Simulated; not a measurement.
# Si4H4 at 2 levels of theory: results, times and hardware

Si4H4 has 8 atoms, and is taken here as neutral and with spin multiplicity 1. A run at the r²SCAN-D4/def2-SVP level (92 basis functions) needed 7.2 s, on 1 thread of an Intel Xeon at 2.5 GHz (Skylake/Cascade Lake).

Neighbour distances: Si–Si 2.19 to 2.27 Å, Si–H 1.48 Å. No bond of normal length joins Si2H3, Si2 and H, which come within 2.06 Å. Single points, computed with an electronic-structure code. Hardware for each run: 1 thread of an Intel Xeon at 2.5 GHz (Skylake/Cascade Lake).

| Method | Basis | Energy (hartree) | HOMO–LUMO gap (eV) | Wall time | Notes |
| --- | --- | --- | --- | --- | --- |
| r²SCAN-D4 | def2-SVP (92 functions) | −1159.62624 | 0.01 | 7.2 s | no search from other starts |
| HF | STO-3G (40 functions) | −1144.33101 | – | 1.4 s |  |

No ratio is drawn from the two times, since the runs differ in settings.

The r²SCAN-D4/def2-SVP run was launched with `dft run input.yaml --threads 1 --pin off --max-ram 2610MiB --events-out events.jsonl --progress --plain --runs-dir runs`.

Each time is the wall time of a single run on a shared host, where other jobs can slow it. The times of the program are those of a development build of December 2026. Unless noted, its times include a search for a lower state from other starts. The results hold for the settings shown, and need not be converged.
